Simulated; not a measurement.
How long does CCSD(T) take for CH6AlGe?

CH6AlGe (SMILES [CH3][Al][GeH3]) has 9 atoms, and is taken here as neutral and with spin multiplicity 2. A run at the CCSD(T)/def2-SVP level (94 basis functions) finished in 95 s, on 1 thread of an Arm Neoverse V2. Every run below took under five minutes.

Neighbour distances: Al–Ge 2.51 Å, Al–C 1.97 Å, Ge–H 1.54 to 1.55 Å, C–H 1.09 to 1.10 Å. Single points, computed with an electronic-structure code. Settings: def2-SVP (94 functions); unrestricted. Each run used 1 thread of an Arm Neoverse V2.

Method     Energy (hartree)  Correlation energy (hartree)  Wall time  Notes
BLYP       −2360.75070       –                             11 s
PBE        −2360.21471       –                             11 s
r²SCAN     −2360.67758       –                             31 s
HF         −2358.24433       –                             4.8 s
B3LYP      −2360.80748       –                             16 s
CAM-B3LYP  −2360.82606       –                             21 s
PBE0       −2360.30851       –                             18 s
MP2        −2358.67429       −0.42996                      5.1 s      15 frozen orbitals
CCSD(T)    −2358.72529       −0.48095                      95 s       15 frozen orbitals

No ratio to PBE is drawn for the higher levels, because of different settings or searches for a lower state. MP2 gives 89 % of the correlation energy of CCSD(T).

The CCSD(T) run was launched with:
    dft run input.yaml --threads 1 --pin off --max-ram 2610MiB --events-out events.jsonl --progress --plain --runs-dir runs

Times are wall-clock times, each measured once on a host shared with other jobs, which makes it rough. The times of the program are those of a development build of December 2026. Unless noted, its times include a search for a lower state from other starts. Results belong to these settings; their convergence is not shown here.
